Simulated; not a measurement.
# Timings for C5H6GeN2: HF and r²SCAN

C5H6GeN2 (SMILES C#Cc1c[nH][c]([GeH3])n1) has 14 atoms, and is taken here as neutral and with spin multiplicity 1. A run at the r²SCAN-D4/def2-SVP level (160 basis functions) took 8.1 s, on 2 threads of an Intel Xeon at 2.5 GHz (Skylake/Cascade Lake). Every run below took under ten seconds.

Neighbour distances include: Ge–C 1.93 Å, C–N 1.31 to 1.37 Å, C–C 1.20 to 1.41 Å, Ge–H 1.48 to 1.50 Å. Single points, run with an electronic-structure code. Hardware for each run: 2 threads of an Intel Xeon at 2.5 GHz (Skylake/Cascade Lake).
- r²SCAN-D4 (def2-SVP, 160 functions; no search from other starts): 8.1 s; energy −2379.90271 hartree, HOMO–LUMO gap 4.83 eV
- HF (STO-3G, 59 functions): 1.9 s; energy −2349.66930 hartree

No ratio is drawn from the two times, since the runs differ in settings.

The r²SCAN-D4/def2-SVP run was launched with `dft run input.yaml --threads 2 --pin off --max-ram 5220MiB --events-out events.jsonl --progress --plain --runs-dir runs`.

Each time is the wall time of a single run on a shared host, where other jobs can slow it. The program was a development build of December 2026, and later builds may differ in speed. Unless noted, its times include a search for a lower state from other starts. The results hold for the settings shown, and need not be converged.
